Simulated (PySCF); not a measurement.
# What CAM-B3LYP and PBE0 cost for CH6F2SeSi2

CH6F2SeSi2 (SMILES FC(F)[SiH2][Se][SiH3]) has 12 atoms, and is taken here as neutral and with spin multiplicity 1. An NMR calculation at the PBE0/pcSseg-2 level (341 basis functions) finished in 61 s in PySCF, on 1 thread of an Arm Neoverse V2. Every run below took under five minutes.

Neighbour distances include: Si–Se 2.28 to 2.30 Å, Si–C 1.92 Å, C–F 1.36 Å, Si–H 1.49 Å. TDDFT calculation with polarisability, run with PySCF 2.14.0 (with in-house routines). Settings: def2-SVPD (203 functions); density fitting; continuum solvent, dimethylsulfoxide. CAM-B3LYP (6 singlets) took 34 s on 1 thread of an Arm Neoverse V2. Result: lowest singlet excitation 5.65 eV, HOMO–LUMO gap 8.87 eV.

The geometry is the same as above. NMR calculation, run with PySCF 2.14.0 (with in-house routines). Settings: pcSseg-2 (341 functions); density fitting. PBE0 took 61 s on 1 thread of an Arm Neoverse V2. Result: mean C shielding 55.3 ppm, mean H shielding 26.25 ppm, HOMO–LUMO gap 6.78 eV.

Each time is the wall time of a single run on a host shared with other jobs, which makes it rough. The results hold for the settings shown, and need not be converged.
